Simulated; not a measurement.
# What PBE and PBE0 cost for Co2Si

Co2Si has 3 atoms, and is taken here as neutral and with spin multiplicity 1. A run at the PBE0-D4/def2-TZVP level (127 basis functions) took 18 s, on 4 threads of an Arm Neoverse V2, building on an earlier run. Every run below took under a minute.

Neighbour distances: Co–Si 2.03 Å. Single points, run with an electronic-structure code. Settings: def2-TZVP (127 functions); no search from other starts; started from an earlier run. Each run used 4 threads of an Arm Neoverse V2.
- PBE-D4 (also forces): 4.7 s; energy −3054.35650 hartree, dipole 0.19 D
- revPBE-D4: 4.4 s; energy −3054.72046 hartree
- B97M-V: 29 s; energy −3054.20091 hartree, HOMO–LUMO gap 0.03 eV
- r²SCAN-D4: 15 s; energy −3054.84012 hartree
- PBE0-D4: 18 s; energy −3054.22822 hartree, HOMO–LUMO gap 1.59 eV

No ratio to PBE-D4 is drawn for B97M-V, r²SCAN-D4 or PBE0-D4, since the runs differ in settings.

The PBE0-D4 run was launched with `dft run in.yaml --threads 4 --pin off --events-out ev --progress --plain --max-ram 3916MiB`.

Each time is the wall time of a single run on a shared host, where other jobs can slow it. The program was a development build of December 2026, and later builds may differ in speed. The results hold for the settings shown, and need not be converged.
